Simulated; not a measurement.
# SrY2S4: results and run times by method

The system is a crystal of composition SrY2S4. A relaxation of cell and atoms at the r²SCAN+rVV10 level (7 atoms, 6×6×6 k mesh) took 68 s, on 4 threads of an Arm Neoverse V1.

Starting cell: 7 atoms, space group R-3m, edges of 11.514 Å, angles of 22.7°, 28.60 Å³ per atom. Relaxation of cell and atoms, computed with an electronic-structure code. Settings: plane waves to 500 eV with PAW; a 6×6×6 k mesh; no spin polarisation. r²SCAN+rVV10 took 68 s on 4 threads of an Arm Neoverse V1. Result: relaxed volume 29.23 Å³/atom, gap 1.83 eV.

Starting cell: 7 atoms, space group R-3m, edges of 13.897 Å, angles of 17.2°, 29.18 Å³ per atom. Relaxation of cell and atoms, run with an electronic-structure code. Further output: fields on a grid. Settings: plane waves to 420 eV with PAW; a 6×6×6 k mesh; no spin polarisation. PBEsol took 36 s on 4 threads of an Arm Neoverse V1. Result: relaxed volume 28.60 Å³/atom, gap 1.49 eV.

The r²SCAN+rVV10 run was launched with `dft run input.yaml --threads 4 --pin off --max-ram 4608MiB --backend cpu --events-out ev --progress --plain --runs-dir out`.

Times are wall-clock times, each measured once on a host shared with other jobs, which makes it rough. The times of the program are those of a development build of December 2026. Gaps are read on the k mesh, which can miss the band edges. Results belong to these settings; their convergence is not shown here.
